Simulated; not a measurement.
# How long does PBE-QIDH take for AlPH6O3?

AlPH6O3 has 11 atoms, and is taken here with a charge of −1 and with spin multiplicity 2. A run at the PBE-QIDH/cc-pVDZ level (108 basis functions) finished in 47 s, on 4 threads of an Arm Neoverse V1. Every run below took under a minute.

Neighbour distances: Al–P 2.54 Å, Al–O 1.72 Å, P–H 1.42 Å, O–H 0.96 Å. Single point, run with an electronic-structure code. Settings: def2-TZVPD (260 functions); unrestricted; no search from other starts. PBE0 took 6.6 s on 2 threads of an Intel Xeon 6975P-C (Granite Rapids). Result: energy −812.85522 hartree.

Another geometry was used too. Neighbour distances: Al–P 2.54 Å, Al–O 1.71 Å, P–H 1.41 Å, O–H 0.96 Å. Single point with forces, computed with an electronic-structure code. Settings: cc-pVDZ (108 functions); unrestricted. PBE-QIDH (13 frozen orbitals) took 47 s on 4 threads of an Arm Neoverse V1. Result: energy −812.37452 hartree.

The PBE-QIDH/cc-pVDZ run was launched with `dft run in.yaml --threads 4 --pin off --events-out ev --progress --plain --max-ram 10444MiB`.

Each time is the wall time of a single run on a shared host, where other jobs can slow it. The program was a development build of December 2026, and later builds may differ in speed. Unless noted, its times include a search for a lower state from other starts. Results belong to these settings; their convergence is not shown here.
